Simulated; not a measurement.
# What HF and r²SCAN cost for C4H6BrFO

C4H6BrFO (SMILES COC(Br)=CCF) has 13 atoms, and is taken here as neutral and with spin multiplicity 1. A run at the r²SCAN-D4/def2-SVP level (146 basis functions) needed 0.64 s, on 4 threads of an AMD EPYC 9R45 (Zen 5). Every run below took under ten seconds.

Neighbour distances include: C–Br 1.93 Å, C–F 1.37 Å, C–O 1.33 to 1.42 Å, C–C 1.33 to 1.49 Å. Single points, run with an electronic-structure code. Each one ran with 4 threads of an AMD EPYC 9R45 (Zen 5).
- r²SCAN-D4 (def2-SVP, 146 functions; no search from other starts): 0.64 s; energy −2904.46797 hartree
- HF (STO-3G, 54 functions): 0.12 s; energy −2869.61308 hartree

No cost ratio is given, since the runs differ in settings.

The r²SCAN-D4/def2-SVP run was launched with `dft run input.yaml --threads 4 --pin off --max-ram 7830MiB --events-out events.jsonl --progress --plain --runs-dir runs`.

Each time is the wall time of a single run on a shared host, where other jobs can slow it. The times of the program are those of a development build of December 2026. Unless noted, its times include a search for a lower state from other starts. Results belong to these settings; their convergence is not shown here.
